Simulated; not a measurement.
# Timings for TiNH2: PBE, CCSDT(Q) and more

TiNH2 has 4 atoms, and is taken here as neutral and with spin multiplicity 8, which need not be its ground state. A run at the CCSDT(Q)/def2-SVP level (55 basis functions) finished in 1.7 min, on 1 thread of an Arm Neoverse V2.

Neighbour distances: Ti–N 2.42 Å, N–H 1.02 Å. Single points, run with an electronic-structure code. Settings: def2-SVP (55 functions); unrestricted. Hardware for each run: 1 thread of an Arm Neoverse V2.

| Method | Energy (hartree) | Correlation energy (hartree) | Wall time | Notes |
| --- | --- | --- | --- | --- |
| PBE | −904.43334 | – | 20 s |  |
| r²SCAN | −904.68232 | – | 41 s |  |
| HF | −903.47796 | – | 3.9 s |  |
| B3LYP | −904.74725 | – | 7.5 s |  |
| PBE0 | −904.47359 | – | 8.0 s |  |
| ωB97M-V | −904.63846 | – | 45 s |  |
| B2PLYP | −904.41122 | – | 34 s | 10 frozen orbitals |
| RPA@PBE | −903.78124 | −0.32987 | 19 s | 10 frozen orbitals |
| CCSD(T) | −903.64849 | −0.17053 | 45 s | 10 frozen orbitals |
| CCSDT(Q) | −903.64948 | −0.17151 | 1.7 min | 10 frozen orbitals |

No ratio to PBE is drawn for the higher levels, because of searches for a lower state. CCSDT(Q) lies 0.99 millihartree below CCSD(T).

The CCSDT(Q) run was launched with `dft run in.yaml --threads 1 --pin off --events-out ev --progress --plain --max-ram 2393MiB`.

Each time is the wall time of a single run on a host shared with other jobs, which makes it rough. The program was a development build of December 2026, and later builds may differ in speed. Unless noted, its times include a search for a lower state from other starts. The results hold for the settings shown, and need not be converged.
